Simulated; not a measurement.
# LiBNS: results and run times by method

LiBNS has 4 atoms, and is taken here with a charge of +1 and with spin multiplicity 1. A run at the PBE0/def2-TZVPD level (137 basis functions) needed 9.3 s, on 1 thread of an AMD EPYC (Zen 3). Every run below took under a minute.

Neighbour distances: B–S 1.70 Å, B–N 1.27 Å, Li–N 1.83 Å. Single points, computed with an electronic-structure code. Each run used 1 thread of an AMD EPYC (Zen 3).

| Method | Basis | Energy (hartree) | Wall time | Notes |
| --- | --- | --- | --- | --- |
| r²SCAN-D4 | def2-SVP (55 functions) | −484.75044 | 21 s | no search from other starts |
| HF | STO-3G (24 functions) | −478.42368 | 6.0 s |  |

No ratio is drawn from the two times, since the runs differ in settings. A busy host probably lengthened the run of HF/STO-3G.

Another geometry was used too. Neighbour distances: B–S 1.67 Å, B–N 1.32 Å, Li–N 1.91 Å. Single point, run with an electronic-structure code. Settings: def2-TZVPD (137 functions). PBE0 took 9.3 s on 1 thread of an AMD EPYC (Zen 3). Result: energy −484.79457 hartree.

The PBE0/def2-TZVPD run was launched with `dft run input.yaml --threads 1 --pin off --max-ram 2610MiB --events-out events.jsonl --progress --plain --runs-dir runs`.

Each time is the wall time of a single run on a host shared with other jobs, which makes it rough. The program was a development build of December 2026, and later builds may differ in speed. Unless noted, its times include a search for a lower state from other starts. Results belong to these settings; their convergence is not shown here.
